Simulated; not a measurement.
# AlBSe2: results and run times by method

AlBSe2 (SMILES [Se]=[B][Al+][Se-]) has 4 atoms, and is taken here as neutral and with spin multiplicity 3, which need not be its ground state. A run at the r²SCAN-D4/def2-SVP level (96 basis functions) finished in 9.9 s, on 2 threads of an Arm Neoverse N1. Every run below took under a minute.

Neighbour distances: Al–Se 2.26 Å, B–Se 1.78 Å, Al–B 2.04 Å. Single points, computed with an electronic-structure code. Settings: unrestricted. Each run used 2 threads of an Arm Neoverse N1.

| Method | Basis | Energy (hartree) | Wall time | Notes |
| --- | --- | --- | --- | --- |
| r²SCAN-D4 | def2-SVP (96 functions) | −5069.61710 | 9.9 s | no search from other starts |
| HF | STO-3G (50 functions) | −5010.45161 | 10 s |  |

No cost ratio is given, since the runs differ in settings. ⟨S²⟩ of the unrestricted determinant reaches 2.26, against 2.00 for a pure spin state.

The r²SCAN-D4/def2-SVP run was launched with `dft run input.yaml --threads 2 --pin off --max-ram 4350MiB --events-out events.jsonl --progress --plain --runs-dir runs`.

Times are wall-clock times, each measured once on a host shared with other jobs, which makes it rough. The times of the program are those of a development build of December 2026. Unless noted, its times include a search for a lower state from other starts. Results belong to these settings; their convergence is not shown here.
